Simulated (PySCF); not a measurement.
# C7H14Si at 2 levels of theory: results, times and hardware

C7H14Si (SMILES CC(C)C1C=CC[SiH2]1) has 22 atoms, and is taken here as neutral and with spin multiplicity 1. An NMR calculation at the PBE0/pcSseg-1 level (213 basis functions) took 25 s in PySCF, on 1 thread of an AMD EPYC 9R45 (Zen 5).

Neighbour distances: Si–C 1.90 to 1.92 Å, C–C 1.34 to 1.54 Å, Si–H 1.50 Å, C–H 1.10 to 1.11 Å. NMR calculations, computed with PySCF 2.14.0 (with in-house routines). Settings: pcSseg-1 (213 functions); density fitting. Hardware for each run: 1 thread of an AMD EPYC 9R45 (Zen 5).
- PBE0 (continuum solvent, chloroform; also field gradients): 25 s; mean C shielding 124.8 ppm, mean H shielding 28.87 ppm, HOMO–LUMO gap 7.51 eV
- ωB97X-D: 29 s; mean C shielding 125.2 ppm, mean H shielding 29.06 ppm, HOMO–LUMO gap 11.15 eV

No cost ratio is given, since the runs differ in settings.

Times are wall-clock times, each measured once on a shared host, where other jobs can slow it. Results belong to these settings; their convergence is not shown here.
